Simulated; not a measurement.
# C127P: results and run times by method

The system is a supercell of composition C127P. A run at the HSE06 level (128 atoms, 1×1×1 shifted k mesh) needed 29 s, on one NVIDIA GB200 GPU and 8 threads of an Arm Neoverse V2. Every run below took under a minute.

Cell: 128 atoms, edges of 10.052 Å, angles of 60°, 5.61 Å³ per atom. Single point with forces, populations and analysis of states, run with an electronic-structure code. Settings: plane waves to 420 eV with PAW; a 1×1×1 shifted k mesh; spin-polarised; symmetry off. HSE06 took 29 s on one NVIDIA GB200 GPU and 8 threads of an Arm Neoverse V2. Result: largest force 0.593 eV/Å.

At one k point in this cell, the results of HSE06 may be off. The forces show that the atoms are well away from equilibrium.

Starting cell: 128 atoms, edges of 10.052 Å, angles of 60°, 5.61 Å³ per atom. Its atoms' positions may differ from those above. Relaxation of the atoms, run with an electronic-structure code. Further output: populations. Settings: plane waves to 420 eV with PAW; a 1×1×1 shifted k mesh; spin-polarised; symmetry off. PBEsol took 8.1 s on one NVIDIA GB200 GPU and 8 threads of an Arm Neoverse V2. Result: gap 0.20 eV, net moment 1.00 μB.

The HSE06 run was launched with `dft run in.yaml --threads 8 --pin off --max-ram 118750MiB --runs-dir r --events-out ev --progress --plain --backend cuda --devices 0, --max-vram 170GiB`.

Times are wall-clock times, each measured once on a host shared with other jobs, which makes it rough. Other jobs may have used the GPU too. The times of the program are those of a development build of December 2026. With spin, its times can include a search for a lower state. Gaps lie between the cell's highest filled and lowest empty level on the k mesh. The 1×1×1 mesh is coarse, and a denser one would cost more. The results hold for the settings shown, and need not be converged.
